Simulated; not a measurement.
# Timings for CH2BBrZn: HF and r²SCAN

CH2BBrZn has 6 atoms, and is taken here as neutral and with spin multiplicity 1. A run at the r²SCAN-D4/def2-SVP level (101 basis functions) took 1.8 s, on 1 thread of an Intel Xeon 6975P-C (Granite Rapids).

Neighbour distances: B–Br 1.90 Å, Zn–B 2.05 Å, B–C 1.40 Å, C–H 1.08 Å. Single points, computed with an electronic-structure code. Each one ran with 1 thread of an Intel Xeon 6975P-C (Granite Rapids).
- r²SCAN-D4 (def2-SVP, 101 functions; no search from other starts): 1.8 s; energy −4416.99448 hartree
- HF (STO-3G, 48 functions): 1.5 s; energy −4364.83688 hartree

No ratio is drawn from the two times, since the runs differ in settings.

The r²SCAN-D4/def2-SVP run was launched with `dft run input.yaml --threads 1 --pin off --max-ram 2610MiB --events-out events.jsonl --progress --plain --runs-dir runs`.

Times are wall-clock times, each measured once on a host shared with other jobs, which makes it rough. The program was a development build of December 2026, and later builds may differ in speed. Unless noted, its times include a search for a lower state from other starts. The results hold for the settings shown, and need not be converged.
